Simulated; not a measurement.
# C2CuO2: results and run times by method

C2CuO2 has 5 atoms, and is taken here as neutral and with spin multiplicity 2. A run at the PBE0-D4/def2-TZVP level (169 basis functions) finished in 16 s, on 4 threads of an Arm Neoverse V1, building on an earlier run.

Neighbour distances: Cu–C 1.93 Å, C–O 1.12 Å. Single points, run with an electronic-structure code. Settings: def2-TZVP (169 functions); unrestricted; no search from other starts; started from an earlier run. Each run used 4 threads of an Arm Neoverse V1.
- PBE-D4: 11 s; energy −1866.78475 hartree
- r²SCAN-D4: 49 s; energy −1867.13785 hartree
- PBE0-D4: 16 s; energy −1866.75712 hartree

No ratio to PBE-D4 is drawn for r²SCAN-D4 or PBE0-D4, because of a start from an earlier run.

The PBE0-D4 run was launched with `dft run in.yaml --threads 4 --pin off --events-out ev --progress --plain --max-ram 3916MiB`.

Each time is the wall time of a single run on a host shared with other jobs, which makes it rough. The times of the program are those of a development build of December 2026. The results hold for the settings shown, and need not be converged.
